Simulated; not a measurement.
# Timings for C2H9AlSi: PBE, CCSD(T) and more

C2H9AlSi has 13 atoms, and is taken here as neutral and with spin multiplicity 1. A run at the CCSD(T)/def2-TZVPP level (272 basis functions) took 3.1 min, on 4 threads of an Arm Neoverse N1. Every run below took under five minutes.

Neighbour distances include: Al–Si 2.65 Å, Al–C 1.84 to 1.95 Å, Si–H 1.48 to 1.73 Å, Al–H 1.74 Å. The geometry comes from a search for a transition state. Single points, computed with an electronic-structure code. Each run used 4 threads of an Arm Neoverse N1.

| Method | Basis | Energy (hartree) | Correlation energy (hartree) | HOMO–LUMO gap (eV) | Wall time | Notes |
| --- | --- | --- | --- | --- | --- | --- |
| BLYP-D4 | def2-TZVPP (272 functions) | −613.45419 | – | – | 4.0 s |  |
| PBE-D4 | def2-TZVPP (272 functions) | −613.09011 | – | – | 3.6 s |  |
| B97M-V | def2-TZVPP (272 functions) | −613.35996 | – | – | 18 s |  |
| r²SCAN-D4 | def2-TZVPP (272 functions) | −613.38503 | – | – | 7.5 s |  |
| HF | STO-3G (37 functions) | −604.44996 | – | – | 0.20 s |  |
| B3LYP-D4 | def2-TZVPP (272 functions) | −613.55694 | – | – | 4.6 s |  |
| PBE0-D4 | def2-TZVPP (272 functions) | −613.15081 | – | 4.16 | 5.0 s |  |
| ωB97M-V | def2-TZVPP (272 functions) | −613.37522 | – | – | 16 s |  |
| PBE-QIDH | def2-TZVPP (272 functions) | −612.95255 | – | – | 9.5 s | 12 frozen orbitals |
| MP2 | def2-QZVPP (524 functions) | −612.38894 | −0.63727 | – | 48 s | 12 frozen orbitals |
| RPA@PBE | def2-TZVPP (272 functions) | −612.76558 | −1.08699 | – | 10 s | 12 frozen orbitals |
| CCSD(T) | def2-TZVPP (272 functions) | −612.41702 | −0.68563 | – | 3.1 min | 12 frozen orbitals |

With matching settings and hardware, PBE-QIDH/def2-TZVPP took about 2.6 times as long as PBE-D4/def2-TZVPP, RPA@PBE/def2-TZVPP about 2.8 times and CCSD(T)/def2-TZVPP about 52 times. No ratio to PBE-D4/def2-TZVPP is drawn for MP2/def2-QZVPP, since the runs differ in settings.

The CCSD(T)/def2-TZVPP run was launched with `dft run in.yaml --threads 4 --pin off --events-out ev --progress --plain --max-ram 9574MiB`.

Each time is the wall time of a single run on a shared host, where other jobs can slow it. The program was a development build of December 2026, and later builds may differ in speed. Unless noted, its times include a search for a lower state from other starts. Results belong to these settings; their convergence is not shown here.
